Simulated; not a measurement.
# How long does CCSD(T) take for CH5FSi?

CH5FSi has 8 atoms, and is taken here as neutral and with spin multiplicity 1. A run at the CCSD(T)/def2-TZVPP level (174 basis functions) needed 34 s, on 2 threads of an Arm Neoverse V1. Every run below took under a minute.

Neighbour distances: Si–C 1.89 Å, Si–H 1.52 Å, F–H 0.93 Å, C–H 1.09 to 1.10 Å. No bond of normal length joins CH4Si and HF, which come within 2.33 Å. Single points, run with an electronic-structure code. Each one ran with 2 threads of an Arm Neoverse V1.

| Method | Basis | Energy (hartree) | Correlation energy (hartree) | HOMO–LUMO gap (eV) | Wall time | Notes |
| --- | --- | --- | --- | --- | --- | --- |
| LDA | def2-TZVPP (174 functions) | −428.25521 | – | – | 1.2 s |  |
| PBE-D4 | def2-TZVPP (174 functions) | −430.15633 | – | – | 1.8 s |  |
| B97M-V | def2-TZVPP (174 functions) | −430.34810 | – | – | 6.0 s |  |
| r²SCAN-D4 | def2-TZVPP (174 functions) | −430.35923 | – | – | 3.1 s |  |
| HF | STO-3G (24 functions) | −423.85116 | – | – | 0.10 s |  |
| B3LYP-D4 | def2-TZVPP (174 functions) | −430.49454 | – | – | 2.1 s |  |
| PBE0-D4 | def2-TZVPP (174 functions) | −430.19002 | – | 4.35 | 2.0 s |  |
| ωB97M-V | def2-TZVPP (174 functions) | −430.38148 | – | – | 7.5 s |  |
| PBE-QIDH | def2-TZVPP (174 functions) | −430.08236 | – | – | 3.8 s | 7 frozen orbitals |
| MP2 | def2-QZVPP (334 functions) | −429.77851 | −0.60817 | – | 17 s | 7 frozen orbitals |
| RPA@PBE | def2-TZVPP (174 functions) | −430.06217 | −0.94442 | – | 3.3 s | 7 frozen orbitals |
| CCSD(T) | def2-TZVPP (174 functions) | −429.77313 | −0.61810 | – | 34 s | 7 frozen orbitals |

At the same numerical settings on the same kind of machine, PBE-QIDH/def2-TZVPP took about 2.1 times as long as PBE-D4/def2-TZVPP, RPA@PBE/def2-TZVPP about 1.9 times and CCSD(T)/def2-TZVPP about 19 times. No ratio to PBE-D4/def2-TZVPP is drawn for MP2/def2-QZVPP, since the runs differ in settings.

The CCSD(T)/def2-TZVPP run was launched with `dft run in.yaml --threads 2 --pin off --events-out ev --progress --plain --max-ram 4352MiB`.

Times are wall-clock times, each measured once on a host shared with other jobs, which makes it rough. The times of the program are those of a development build of December 2026. Unless noted, its times include a search for a lower state from other starts. The results hold for the settings shown, and need not be converged.
